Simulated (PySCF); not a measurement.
# C2H6BrNSi at 4 levels of theory: results, times and hardware

C2H6BrNSi (SMILES N=CC[SiH2]Br) has 11 atoms, and is taken here as neutral and with spin multiplicity 1. A run at the PBE0/def2-SVP level (122 basis functions) needed 1.9 min in PySCF, on 1 thread of an Intel Xeon at 2.5 GHz (Skylake/Cascade Lake). Every run below took under five minutes.

Neighbour distances include: Si–Br 2.21 Å, Si–C 1.90 Å, C–N 1.25 Å, C–C 1.48 Å. Single points with forces, run with PySCF 2.14.0. Hardware for each run: 1 thread of an Intel Xeon at 2.5 GHz (Skylake/Cascade Lake).
- BP86 (6-31G*, 104 functions): 2.1 min; energy −2998.21009 hartree, HOMO–LUMO gap 4.69 eV, dipole 3.05 D
- HF (def2-SVP, 122 functions): 47 s; energy −2994.55243 hartree, HOMO–LUMO gap 14.79 eV, dipole 3.37 D
- B3LYP (6-31G*, 104 functions): 2.1 min; energy −2997.96154 hartree, HOMO–LUMO gap 6.86 eV, dipole 3.19 D
- PBE0 (def2-SVP, 122 functions): 1.9 min; energy −2997.16594 hartree, HOMO–LUMO gap 7.22 eV, dipole 2.88 D

On like hardware and at like settings, B3LYP/6-31G* took about as long as BP86/6-31G*. No ratio to BP86/6-31G* is drawn for PBE0/def2-SVP, since the runs differ in settings.

The PBE0/def2-SVP run was launched with `OMP_NUM_THREADS=1 python calc.py`.

Times are wall-clock times, each measured once on a host shared with other jobs, which makes it rough. Results belong to these settings; their convergence is not shown here.
